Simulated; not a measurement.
# How long does r²SCAN take for CHGeNSb?

CHGeNSb (SMILES N=[C]1[Ge]=[Sb]1) has 5 atoms, and is taken here as neutral and with spin multiplicity 2. A run at the r²SCAN-D4/def2-SVP level (91 basis functions) needed 1.8 s, on 2 threads of an Intel Xeon 6975P-C (Granite Rapids).

Neighbour distances include: Ge–Sb 2.54 Å, C–Sb 2.32 Å, Ge–C 1.89 Å, C–N 1.23 Å. Single points, run with an electronic-structure code. Settings: unrestricted. Hardware for each run: 2 threads of an Intel Xeon 6975P-C (Granite Rapids).
- r²SCAN-D4 (def2-SVP, 91 functions; no search from other starts; core potential): 1.8 s; energy −2410.36948 hartree
- HF (STO-3G, 56 functions): 3.6 s; energy −8394.74690 hartree

No ratio is drawn from the two times, since the runs differ in settings. ⟨S²⟩ of the unrestricted determinant reaches 1.59, against 0.75 for a pure spin state.

The r²SCAN-D4/def2-SVP run was launched with `dft run input.yaml --threads 2 --pin off --max-ram 4350MiB --events-out events.jsonl --progress --plain --runs-dir runs`.

Each time is the wall time of a single run on a host shared with other jobs, which makes it rough. The times of the program are those of a development build of December 2026. Unless noted, its times include a search for a lower state from other starts. The results hold for the settings shown, and need not be converged.
